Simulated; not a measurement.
# What r²SCAN and PBE0-DH cost for C2H5FS

C2H5FS has 9 atoms, and is taken here with a charge of −1 and with spin multiplicity 2. A run at the PBE0-DH/def2-TZVPD level (205 basis functions) needed 5.2 min, on 2 threads of an Intel Xeon at 2.5 GHz. Every run below took under ten minutes.

Neighbour distances include: C–S 1.80 Å, C–F 1.38 Å, C–C 1.51 Å, S–H 1.34 Å. Single points with forces, computed with an electronic-structure code. Settings: unrestricted. Each one ran with 2 threads of an Intel Xeon at 2.5 GHz.
- r²SCAN (6-31G*, 70 functions; density fitting): 6.5 s; energy −576.99931 hartree
- ωB97X (x2c-TZVPPall, 205 functions): 67 s; energy −578.41685 hartree
- PBE0-DH (def2-TZVPD, 205 functions; 8 frozen orbitals; no search from other starts): 5.2 min; energy −576.95167 hartree

No ratio to r²SCAN/6-31G* is drawn for ωB97X/x2c-TZVPPall or PBE0-DH/def2-TZVPD, since the runs differ in settings.

The PBE0-DH/def2-TZVPD run was launched with `dft run in.yaml --threads 2 --pin off --events-out ev --progress --plain --max-ram 4352MiB`.

Times are wall-clock times, each measured once on a shared host, where other jobs can slow it. The times of the program are those of a development build of December 2026. Unless noted, its times include a search for a lower state from other starts. Results belong to these settings; their convergence is not shown here.
